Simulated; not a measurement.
Timings for CHAlGa: PBE, CCSDT(Q) and more

CHAlGa has 4 atoms, and is taken here with a charge of +1 and with spin multiplicity 3, which need not be its ground state. A run at the CCSDT(Q)/cc-pVDZ level (64 basis functions) finished in 49 s, on 1 thread of an Arm Neoverse V1. Every run below took under a minute.

Neighbour distances: Ga–Al 2.80 Å, Ga–C 1.86 Å, Al–C 1.82 Å, Al–H 1.58 Å. Single points, computed with an electronic-structure code. Settings: cc-pVDZ (64 functions). Each one ran with 1 thread of an Arm Neoverse V1.

Method            Energy (hartree)  Correlation energy (hartree)  Wall time  Notes
LDA               −2201.07932       –                             3.6 s      unrestricted
PBE               −2205.05829       –                             10 s       unrestricted
r²SCAN            −2205.47328       –                             22 s       unrestricted
HF                −2203.21922       –                             3.2 s      unrestricted
B3LYP             −2205.60768       –                             9.0 s      unrestricted
PBE0              −2205.12127       –                             9.5 s      unrestricted
ωB97M-V           −2205.40555       –                             24 s       unrestricted
B2PLYP            −2204.96267       –                             7.5 s      20 frozen orbitals; unrestricted
MP2               −2203.42136       −0.21753                      6.0 s      15 frozen orbitals; restricted open-shell
RPA@PBE           −2203.53965       −0.36190                      15 s       20 frozen orbitals; unrestricted
SC-NEVPT2(10,10)  −2203.40205       –                             27 s       frozen core; restricted open-shell
CCSD(T)           −2203.43997       −0.22075                      11 s       20 frozen orbitals; unrestricted
CCSDT(Q)          −2203.44299       −0.22377                      49 s       20 frozen orbitals; unrestricted

No ratio to PBE is drawn for the higher levels, because of different settings or searches for a lower state. ⟨S²⟩ of the unrestricted determinant reaches 2.25, against 2.00 for a pure spin state. CCSDT(Q) lies 3.02 millihartree below CCSD(T). The T1 diagnostic reaches 0.064, so coupled cluster is less dependable here than usual.

The CCSDT(Q) run was launched with:
    dft run in.yaml --threads 1 --pin off --events-out ev --progress --plain --max-ram 2393MiB

Each time is the wall time of a single run on a host shared with other jobs, which makes it rough. The times of the program are those of a development build of December 2026. Unless noted, its times include a search for a lower state from other starts. The results hold for the settings shown, and need not be converged.
